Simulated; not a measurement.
# Timings for GeSiHClF: HF and r²SCAN

GeSiHClF (SMILES [F][Ge][Si]Cl.[H]) has 5 atoms, and is taken here as neutral and with spin multiplicity 2. A run at the r²SCAN-D4/def2-SVP level (87 basis functions) needed 5.7 s, on 1 thread of an Intel Xeon Platinum 8259CL (Cascade Lake). Every run below took under ten seconds.

Neighbour distances: Ge–Si 2.47 Å, Ge–F 1.83 Å, Si–Cl 2.06 Å. No bond of normal length joins GeSiClF and H, which come within 1.99 Å. Single points, computed with an electronic-structure code. Settings: unrestricted. Each run used 1 thread of an Intel Xeon Platinum 8259CL (Cascade Lake).

| Method | Basis | Energy (hartree) | Wall time | Notes |
| --- | --- | --- | --- | --- |
| r²SCAN-D4 | def2-SVP (87 functions) | −2926.47267 | 5.7 s | no search from other starts |
| HF | STO-3G (42 functions) | −2890.47976 | 0.93 s |  |

No cost ratio is given, since the runs differ in settings.

The r²SCAN-D4/def2-SVP run was launched with `dft run input.yaml --threads 1 --pin off --max-ram 2610MiB --events-out events.jsonl --progress --plain --runs-dir runs`.

Times are wall-clock times, each measured once on a host shared with other jobs, which makes it rough. The times of the program are those of a development build of December 2026. Unless noted, its times include a search for a lower state from other starts. Results belong to these settings; their convergence is not shown here.
